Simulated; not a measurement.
What PBE and CCSD(T) cost for CH6ClGeNO

CH6ClGeNO (SMILES [CH3][Ge]([NH2])([OH])[Cl]) has 11 atoms, and is taken here as neutral and with spin multiplicity 1. A run at the CCSD(T)/def2-TZVPP level (267 basis functions) finished in 6.0 s, on one NVIDIA H100 GPU and 2 threads of an AMD EPYC 7R13 (Zen 3). Every run below took under a minute.

Neighbour distances include: Ge–Cl 2.18 Å, Ge–O 1.77 Å, Ge–N 1.81 Å, Ge–C 1.93 Å. Single points, run with an electronic-structure code.

Method     Basis                       Energy (hartree)  Correlation energy (hartree)  HOMO–LUMO gap (eV)  Dipole (D)  Wall time  Hardware                                            Notes
PBE-D4     def2-TZVPP (267 functions)  −2708.39665       –                             5.74                1.23        4.5 s      2 threads, AMD EPYC 7R13 (Zen 3)                    also forces
r²SCAN-D4  def2-TZVPP (267 functions)  −2708.97075       –                             6.55                1.27        7.5 s      2 threads, AMD EPYC 7R13 (Zen 3)                    also forces
B3LYP-D4   def2-TZVPP (267 functions)  −2709.17540       –                             7.52                1.26        10 s       2 threads, AMD EPYC 7R13 (Zen 3)                    also forces
PBE0-D4    def2-TZVPP (267 functions)  −2708.49895       –                             8.15                –           6.5 s      2 threads, AMD EPYC 7R13 (Zen 3)
ωB97M-V    def2-TZVPP (267 functions)  −2708.89152       –                             12.07               1.24        21 s       2 threads, AMD EPYC 7R13 (Zen 3)                    also forces
B2PLYP     def2-TZVPP (267 functions)  −2708.47167       –                             –                   –           11 s       2 threads, AMD EPYC 7R13 (Zen 3)                    17 frozen orbitals
MP2        def2-QZVPP (510 functions)  −2707.21394       −1.40692                      –                   –           4.5 s      1 × NVIDIA H100 + 2 threads, AMD EPYC 7R13 (Zen 3)  17 frozen orbitals
CCSD(T)    def2-TZVPP (267 functions)  −2706.89778       −1.15367                      –                   –           6.0 s      1 × NVIDIA H100 + 2 threads, AMD EPYC 7R13 (Zen 3)  17 frozen orbitals

With matching settings and hardware, r²SCAN-D4/def2-TZVPP took about 1.7 times as long as PBE-D4/def2-TZVPP, and ωB97M-V/def2-TZVPP about 4.5 times. No ratio to PBE-D4/def2-TZVPP is drawn for some of the others, since the runs differ in hardware or settings.

Neighbour distances at the start include: Ge–Cl 2.21 Å, Ge–O 1.79 Å, Ge–N 1.83 Å, Ge–C 1.94 Å. Geometry optimisation, run with an electronic-structure code. Settings: def2-TZVP (214 functions). PBE0-D4 took 15 s on one NVIDIA H100 GPU and 2 threads of an AMD EPYC 7R13 (Zen 3). Result: energy −2708.49445 hartree, dipole 1.25 D.

The CCSD(T)/def2-TZVPP run was launched with:
    dft run in.yaml --threads 2 --pin off --events-out ev --progress --plain --max-ram 32768MiB --backend cuda --devices 0, --max-vram 18GiB

Each time is the wall time of a single run on a shared host, where other jobs can slow it. Other jobs may have used the GPU too. The program was a development build of December 2026, and later builds may differ in speed. Unless noted, its times include a search for a lower state from other starts. Results belong to these settings; their convergence is not shown here.
